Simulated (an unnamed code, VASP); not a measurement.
# What r²SCAN cost for Si6C6

The system is a slab of composition Si6C6. A relaxation of the atoms at the r²SCAN level (12 atoms, 8×6×1 k mesh) finished in 2.1 min in the unnamed code, on one NVIDIA H100 GPU and 2 threads of an AMD EPYC 7R13 (Zen 3).

Starting cell: 12 atoms, edges of 3.081, 4.357 and 21.702 Å, angles of 90°. Relaxation of the atoms, run with the unnamed code. Settings: plane waves to 500 eV with PAW (an earlier set); an 8×6×1 k mesh; no spin polarisation. r²SCAN took 2.1 min on one NVIDIA H100 GPU and 2 threads of an AMD EPYC 7R13 (Zen 3). Result: gap 0.71 eV.

Another structure of this composition, at the start: 12 atoms, edges of 3.097, 3.097 and 27.044 Å, angles of 90°. Relaxation of the atoms, run with VASP 6.6.1. Settings: plane waves to 520 eV with PAW (C, Si); a 9×9×1 k mesh; no spin polarisation; PBE. Result: no gap.

Times are wall-clock times, each measured once on a shared host, where other jobs can slow it. Other jobs may have used the GPU too. The unnamed code was a development build of December 2026, and later builds may differ in speed. Gaps lie between the cell's highest filled and lowest empty level on the k mesh. Results belong to these settings; their convergence is not shown here.
